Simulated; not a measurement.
# How long does CCSD(T) take for Li4Se?

Li4Se has 5 atoms, and is taken here as neutral and with spin multiplicity 5, which need not be its ground state. A run at the CCSD(T)/def2-TZVPP level (124 basis functions) needed 62 s, on 4 threads of an Arm Neoverse N1, building on an earlier run. Every run below took under five minutes.

Neighbour distances: Li–Se 2.57 to 2.73 Å, Li–Li 2.89 to 2.95 Å. Single points, run with an electronic-structure code. Settings: unrestricted; no search from other starts. Hardware for each run: 4 threads of an Arm Neoverse N1.

| Method | Basis | Energy (hartree) | Correlation energy (hartree) | Wall time | Notes |
| --- | --- | --- | --- | --- | --- |
| PBE-D4 | def2-TZVP (104 functions) | −2431.15645 | – | 2.5 s | started from an earlier run |
| revPBE-D4 | def2-TZVP (104 functions) | −2431.41285 | – | 2.4 s | started from an earlier run |
| r²SCAN-D4 | def2-TZVP (104 functions) | −2431.58136 | – | 11 s | started from an earlier run |
| HF | 6-31G (63 functions) | −2429.30815 | – | 0.80 s |  |
| HSE06-D4 | def2-TZVP (104 functions) | −2431.25209 | – | 4.4 s | started from an earlier run |
| r²SCAN0-D4 | def2-TZVP (104 functions) | −2431.57354 | – | 12 s | started from an earlier run |
| ωB97M-V | def2-TZVP (104 functions) | −2431.40738 | – | 31 s | started from an earlier run |
| MP2 | def2-TZVP (104 functions) | −2430.05215 | −0.38005 | 1.4 s | 9 frozen orbitals; started from an earlier run |
| RPA@PBE | def2-TZVP (104 functions) | −2430.33974 | −0.69779 | 3.4 s | 9 frozen orbitals; started from an earlier run |
| CCSD(T) | def2-TZVPP (124 functions) | −2430.10544 | −0.42926 | 62 s | 9 frozen orbitals; started from an earlier run |

No ratio to PBE-D4/def2-TZVP is drawn for the higher levels, because of different settings or a start from an earlier run.

The CCSD(T)/def2-TZVPP run was launched with `dft run in.yaml --threads 4 --pin off --events-out ev --progress --plain --max-ram 3916MiB`.

Each time is the wall time of a single run on a host shared with other jobs, which makes it rough. The times of the program are those of a development build of December 2026. The results hold for the settings shown, and need not be converged.
